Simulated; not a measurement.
# Tl3H4 at 4 levels of theory: results, times and hardware

Tl3H4 has 7 atoms, and is taken here as neutral and with spin multiplicity 2. A run at the CCSD(T)/def2-SVPD level (128 basis functions) took 2.2 min, on 4 threads of an Arm Neoverse V1, building on an earlier run.

Neighbour distances: Tl–Tl 3.08 to 3.62 Å, Tl–H 1.89 to 2.16 Å. No bond of normal length joins Tl3H3 and H, which come within 2.33 Å. Single points, run with an electronic-structure code. Settings: unrestricted; no search from other starts; core potential; started from an earlier run. Each one ran with 4 threads of an Arm Neoverse V1.
- PBE-D4 (def2-TZVPD, 204 functions): 6.0 s; energy −519.99821 hartree
- r²SCAN-D4 (def2-TZVPD, 204 functions): 14 s; energy −520.12822 hartree
- PBE0-D4 (def2-TZVPD, 204 functions): 12 s; energy −519.87992 hartree
- CCSD(T) (def2-SVPD, 128 functions; 12 frozen orbitals): 2.2 min; energy −517.11092 hartree, correlation energy −0.36499 hartree

No ratio to PBE-D4/def2-TZVPD is drawn for r²SCAN-D4/def2-TZVPD, PBE0-D4/def2-TZVPD or CCSD(T)/def2-SVPD, because of different settings or a start from an earlier run.

The CCSD(T)/def2-SVPD run was launched with `dft run in.yaml --threads 4 --pin off --events-out ev --progress --plain --max-ram 3916MiB`.

Times are wall-clock times, each measured once on a shared host, where other jobs can slow it. The program was a development build of December 2026, and later builds may differ in speed. Results belong to these settings; their convergence is not shown here.
